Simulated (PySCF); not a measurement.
# What KT3 and PBE0 cost for C6H13BO

C6H13BO (SMILES OCB1CCCCC1) has 21 atoms, and is taken here as neutral and with spin multiplicity 1. A run at the PBE0/def2-SVP level (177 basis functions) needed 13 s in PySCF, on 1 thread of an Intel Xeon at 2.8 GHz. Every run below took under a minute.

Neighbour distances include: C–O 1.42 Å, C–C 1.53 Å, B–C 1.57 to 1.59 Å, O–H 0.96 Å. Single point, computed with PySCF 2.14.0 (with in-house routines). Settings: def2-SVP (177 functions); density fitting; continuum solvent, acetone. PBE0 took 13 s on 1 thread of an Intel Xeon at 2.8 GHz. Result: energy −335.90183 hartree, HOMO–LUMO gap 7.22 eV, dipole 1.95 D.

The geometry is the same as above. NMR calculation, computed with PySCF 2.14.0 (with in-house routines). Settings: pcSseg-1 (201 functions); density fitting; continuum solvent, acetone. KT3 took 27 s on 1 thread of an Intel Xeon at 2.8 GHz. Result: mean C shielding 149.5 ppm, mean H shielding 29.74 ppm, HOMO–LUMO gap 4.80 eV.

Times are wall-clock times, each measured once on a shared host, where other jobs can slow it. Results belong to these settings; their convergence is not shown here.
